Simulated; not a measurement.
# CH4Na2Si at 2 levels of theory: results, times and hardware

CH4Na2Si has 8 atoms, and is taken here as neutral and with spin multiplicity 1. A run at the r²SCAN-D4/def2-SVP level (82 basis functions) took 9.1 s, on 2 threads of an Intel Xeon at 2.5 GHz (Skylake/Cascade Lake).

Neighbour distances include: Na–Si 3.45 Å, Na–Na 3.10 Å, Si–C 1.74 Å, Na–C 2.35 to 2.48 Å. Single points, run with an electronic-structure code. Each run used 2 threads of an Intel Xeon at 2.5 GHz (Skylake/Cascade Lake).

| Method | Basis | Energy (hartree) | Wall time | Notes |
| --- | --- | --- | --- | --- |
| r²SCAN-D4 | def2-SVP (82 functions) | −654.12316 | 9.1 s | no search from other starts |
| HF | STO-3G (36 functions) | −644.78320 | 1.7 s |  |

No ratio is drawn from the two times, since the runs differ in settings. A busy host probably lengthened the run of r²SCAN-D4/def2-SVP.

The r²SCAN-D4/def2-SVP run was launched with `dft run input.yaml --threads 2 --pin off --max-ram 4350MiB --events-out events.jsonl --progress --plain --runs-dir runs`.

Times are wall-clock times, each measured once on a shared host, where other jobs can slow it. The times of the program are those of a development build of December 2026. Unless noted, its times include a search for a lower state from other starts. Results belong to these settings; their convergence is not shown here.
